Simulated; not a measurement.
# P4: results and run times by method

P4 (SMILES P1=PP=P1) has 4 atoms, and is taken here as neutral and with spin multiplicity 1. A run at the r²SCAN-D4/def2-SVP level (72 basis functions) finished in 1.8 s, on 1 thread of an Arm Neoverse V2.

Neighbour distances: P–P 2.06 to 2.26 Å. Single points, computed with an electronic-structure code. Hardware for each run: 1 thread of an Arm Neoverse V2.
- r²SCAN-D4 (def2-SVP, 72 functions; no search from other starts): 1.8 s; energy −1364.84140 hartree
- HF (STO-3G, 36 functions): 0.16 s; energy −1347.53446 hartree

No ratio is drawn from the two times, since the runs differ in settings.

The r²SCAN-D4/def2-SVP run was launched with `dft run input.yaml --threads 1 --pin off --max-ram 2610MiB --events-out events.jsonl --progress --plain --runs-dir runs`.

Each time is the wall time of a single run on a shared host, where other jobs can slow it. The program was a development build of December 2026, and later builds may differ in speed. Unless noted, its times include a search for a lower state from other starts. The results hold for the settings shown, and need not be converged.
